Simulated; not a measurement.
# Sr2Te2: results and run times by method

Sr2Te2 has 4 atoms, and is taken here as neutral and with spin multiplicity 1. A run at the CCSD(T)/def2-TZVPP level (180 basis functions) took 56 s, on 4 threads of an Intel Xeon at 2.6 GHz, building on an earlier run. Every run below took under a minute.

Neighbour distances: Te–Te 2.83 Å, Sr–Te 3.23 Å, Sr–Sr 3.67 Å. Single points, run with an electronic-structure code. Settings: no search from other starts; core potential; started from an earlier run. Each one ran with 4 threads of an Intel Xeon at 2.6 GHz.
- LDA (def2-TZVP, 166 functions): 1.2 s; energy −596.64771 hartree, HOMO–LUMO gap 0.75 eV
- PBE-D4 (def2-TZVP, 166 functions; also forces): 2.1 s; energy −597.60843 hartree, HOMO–LUMO gap 0.79 eV, dipole 4.36 D
- r²SCAN-D4 (def2-TZVP, 166 functions): 3.9 s; energy −597.84623 hartree, HOMO–LUMO gap 0.87 eV
- PBE0-D4 (def2-TZVP, 166 functions): 2.4 s; energy −597.62883 hartree, HOMO–LUMO gap 1.63 eV
- ωB97M-V (def2-TZVP, 166 functions): 8.0 s; energy −597.42379 hartree, HOMO–LUMO gap 3.80 eV
- CCSD(T) (def2-TZVPP, 180 functions; 8 frozen orbitals): 56 s; energy −596.21233 hartree, correlation energy −1.35370 hartree

No ratio to PBE-D4/def2-TZVP is drawn for the higher levels, since the runs differ in settings.

The CCSD(T)/def2-TZVPP run was launched with `dft run in.yaml --threads 4 --pin off --events-out ev --progress --plain --max-ram 4787MiB`.

Times are wall-clock times, each measured once on a host shared with other jobs, which makes it rough. The times of the program are those of a development build of December 2026. The results hold for the settings shown, and need not be converged.
